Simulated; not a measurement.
# The cost of calculations on CH3AlMgO

CH3AlMgO (SMILES [CH3][Mg][O][Al]) has 7 atoms, and is taken here as neutral and with spin multiplicity 1. A run at the CCSD(T)/def2-TZVP level (149 basis functions) took 49 s, on 1 thread of an Arm Neoverse V1.

Neighbour distances: Al–O 1.69 Å, Mg–O 1.82 Å, Mg–C 2.08 Å, C–H 1.10 Å. Single points, run with an electronic-structure code. Each run used 1 thread of an Arm Neoverse V1.

| Method | Basis | Energy (hartree) | Correlation energy (hartree) | HOMO–LUMO gap (eV) | Dipole (D) | Wall time | Notes |
| --- | --- | --- | --- | --- | --- | --- | --- |
| PBE0 | def2-TZVPD (182 functions) | −557.42976 | – | 5.07 | 1.44 | 8.4 s | also forces |
| CCSD(T) | def2-TZVP (149 functions) | −556.86564 | −0.72118 | – | – | 49 s | 8 frozen orbitals |

No ratio is drawn from the two times, since the runs differ in settings.

Another geometry was used too. Neighbour distances: Al–O 1.62 Å, Mg–O 1.79 Å, Mg–C 2.10 Å, C–H 1.09 Å. Single point, computed with an electronic-structure code. Settings: def2-SVP (79 functions); no search from other starts. r²SCAN-D4 took 2.2 s on 1 thread of an Arm Neoverse V1. Result: energy −557.35396 hartree.

The CCSD(T)/def2-TZVP run was launched with `dft run input.yaml --threads 1 --pin off --max-ram 2610MiB --events-out events.jsonl --progress --plain --runs-dir runs`.

Times are wall-clock times, each measured once on a shared host, where other jobs can slow it. The times of the program are those of a development build of December 2026. Unless noted, its times include a search for a lower state from other starts. The results hold for the settings shown, and need not be converged.
